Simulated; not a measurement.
# What HF and r²SCAN cost for NHSOF

NHSOF (SMILES [F-].[H]N=[S+][O-]) has 5 atoms, and is taken here with a charge of −1 and with spin multiplicity 1. A run at the r²SCAN-D4/def2-SVPD level (101 basis functions) finished in 3.9 s, on 1 thread of an AMD EPYC (Zen 3). Every run below took under ten seconds.

Neighbour distances: S–O 1.48 Å, N–S 1.49 Å, N–H 1.09 Å. No bond of normal length joins F and NHSO, which come within 1.41 Å. Single points, run with an electronic-structure code. Hardware for each run: 1 thread of an AMD EPYC (Zen 3).

| Method | Basis | Energy (hartree) | Wall time | Notes |
| --- | --- | --- | --- | --- |
| r²SCAN-D4 | def2-SVPD (101 functions) | −628.20851 | 3.9 s | no search from other starts |
| HF | STO-3G (25 functions) | −618.87641 | 0.33 s |  |

No cost ratio is given, since the runs differ in settings.

The r²SCAN-D4/def2-SVPD run was launched with `dft run input.yaml --threads 1 --pin off --max-ram 2610MiB --events-out events.jsonl --progress --plain --runs-dir runs`.

Times are wall-clock times, each measured once on a shared host, where other jobs can slow it. The times of the program are those of a development build of December 2026. Unless noted, its times include a search for a lower state from other starts. The results hold for the settings shown, and need not be converged.
